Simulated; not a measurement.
# Timings for CH5LiSSi: PBE, CCSD(T) and more

CH5LiSSi has 9 atoms, and is taken here as neutral and with spin multiplicity 1. A run at the CCSD(T)/def2-TZVPP level (204 basis functions) finished in 33 s, on 2 threads of an Intel Xeon 6975P-C (Granite Rapids). Every run below took under a minute.

Neighbour distances include: Si–S 2.34 Å, Si–C 2.02 Å, Li–S 2.24 Å, Li–Si 2.62 Å. Single points, computed with an electronic-structure code. Settings: def2-TZVPP (204 functions). Each one ran with 2 threads of an Intel Xeon 6975P-C (Granite Rapids).
- PBE-D4: 2.2 s; energy −735.98130 hartree
- r²SCAN-D4: 4.2 s; energy −736.29465 hartree
- B3LYP-D4: 2.4 s; energy −736.44074 hartree
- PBE0-D4: 2.5 s; energy −736.05302 hartree, HOMO–LUMO gap 4.04 eV
- ωB97M-V: 6.5 s; energy −736.29833 hartree
- CCSD(T) (11 frozen orbitals): 33 s; energy −735.35046 hartree, correlation energy −0.60927 hartree

With matching settings and hardware, r²SCAN-D4 took about 1.9 times as long as PBE-D4, ωB97M-V about 3.0 times and CCSD(T) about 15 times.

The CCSD(T) run was launched with `dft run in.yaml --threads 2 --pin off --events-out ev --progress --plain --max-ram 4352MiB`.

Each time is the wall time of a single run on a shared host, where other jobs can slow it. The program was a development build of December 2026, and later builds may differ in speed. Unless noted, its times include a search for a lower state from other starts. The results hold for the settings shown, and need not be converged.
